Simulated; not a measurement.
# How long does PBE0 take for C6H18Cl2Si3?

C6H18Cl2Si3 has 29 atoms, and is taken here as neutral and with spin multiplicity 3, which need not be its ground state. A run at the PBE0-D4/def2-SVP level (264 basis functions) took 42 s, on 4 threads of an Arm Neoverse V1. Every run below took under five minutes.

Neighbour distances: Si–Cl 2.11 Å, Si–Si 2.34 Å, Si–C 1.88 Å, C–H 1.10 Å. Single points, computed with an electronic-structure code. Settings: def2-SVP (264 functions); unrestricted; no search from other starts. Hardware for each run: 4 threads of an Arm Neoverse V1.

| Method | Energy (hartree) | Wall time | Notes |
| --- | --- | --- | --- |
| PBE-D4 | −2026.49938 | 34 s | started from an earlier run |
| r²SCAN-D4 | −2027.36850 | 76 s | started from an earlier run |
| PBE0-D4 | −2026.71004 | 42 s |  |

No ratio to PBE-D4 is drawn for r²SCAN-D4 or PBE0-D4, because of different settings or a start from an earlier run.

The PBE0-D4 run was launched with `dft run in.yaml --threads 4 --pin off --events-out ev --progress --plain --max-ram 6963MiB`.

Times are wall-clock times, each measured once on a shared host, where other jobs can slow it. The program was a development build of December 2026, and later builds may differ in speed. The results hold for the settings shown, and need not be converged.
